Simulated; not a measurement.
# What PBE and CCSD(T) cost for LiSi2H3

LiSi2H3 has 6 atoms, and is taken here as neutral and with spin multiplicity 1. A run at the CCSD(T)/def2-TZVPP level (145 basis functions) finished in 13 s, on 2 threads of an Intel Xeon Platinum 8259CL (Cascade Lake). Every run below took under a minute.

Neighbour distances: Si–Si 2.21 Å, Li–Si 2.39 to 2.66 Å, Si–H 1.48 to 1.58 Å, Li–H 1.77 to 1.94 Å. Single points, computed with an electronic-structure code. Settings: def2-TZVPP (145 functions). Hardware for each run: 2 threads of an Intel Xeon Platinum 8259CL (Cascade Lake).

| Method | Energy (hartree) | Correlation energy (hartree) | HOMO–LUMO gap (eV) | Wall time | Notes |
| --- | --- | --- | --- | --- | --- |
| PBE-D4 | −587.96114 | – | – | 2.8 s |  |
| r²SCAN-D4 | −588.21905 | – | – | 4.7 s |  |
| B3LYP-D4 | −588.33617 | – | – | 3.6 s |  |
| PBE0-D4 | −588.01667 | – | 4.15 | 3.2 s |  |
| ωB97M-V | −588.21742 | – | – | 12 s |  |
| CCSD(T) | −587.36313 | −0.34855 | – | 13 s | 10 frozen orbitals |

At the same numerical settings on the same kind of machine, r²SCAN-D4 took about 1.7 times as long as PBE-D4, ωB97M-V about 4.2 times and CCSD(T) about 4.7 times.

The CCSD(T) run was launched with `dft run in.yaml --threads 2 --pin off --events-out ev --progress --plain --max-ram 4352MiB`.

Each time is the wall time of a single run on a shared host, where other jobs can slow it. The program was a development build of December 2026, and later builds may differ in speed. Unless noted, its times include a search for a lower state from other starts. The results hold for the settings shown, and need not be converged.
